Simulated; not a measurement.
# Timings for C5H7CuN2: PBE, HSE06 and more

C5H7CuN2 has 15 atoms, and is taken here with a charge of −1 and with spin multiplicity 2. A run at the HSE06-D4/def2-TZVPD level (370 basis functions) needed 18 s, on one NVIDIA H100 GPU and 2 threads of an AMD EPYC 7R13 (Zen 3), building on an earlier run.

Neighbour distances include: Cu–N 1.83 to 1.92 Å, C–N 1.35 Å, C–C 1.39 to 1.40 Å, N–H 1.02 Å. Single points, run with an electronic-structure code. Settings: def2-TZVPD (370 functions); unrestricted; no search from other starts. Each run used one NVIDIA H100 GPU and 2 threads of an AMD EPYC 7R13 (Zen 3).

| Method | Energy (hartree) | Wall time | Notes |
| --- | --- | --- | --- |
| PBE-D4 | −1944.32320 | 16 s | started from an earlier run |
| HSE06-D4 | −1944.30730 | 18 s | started from an earlier run |
| PBE0-D4 | −1944.32802 | 20 s |  |

No ratio to PBE-D4 is drawn for HSE06-D4 or PBE0-D4, because of different settings or a start from an earlier run. The highest filled level lies above zero in at least one run, where the extra charge is then held only by the finite basis. A busy host probably lengthened the runs of PBE-D4, HSE06-D4 and PBE0-D4.

The HSE06-D4 run was launched with `dft run in.yaml --threads 2 --pin off --events-out ev --progress --plain --max-ram 32768MiB --backend cuda --devices 0, --max-vram 18GiB`.

Times are wall-clock times, each measured once on a shared host, where other jobs can slow it. Other jobs may have used the GPU too. The times of the program are those of a development build of December 2026. Results belong to these settings; their convergence is not shown here.
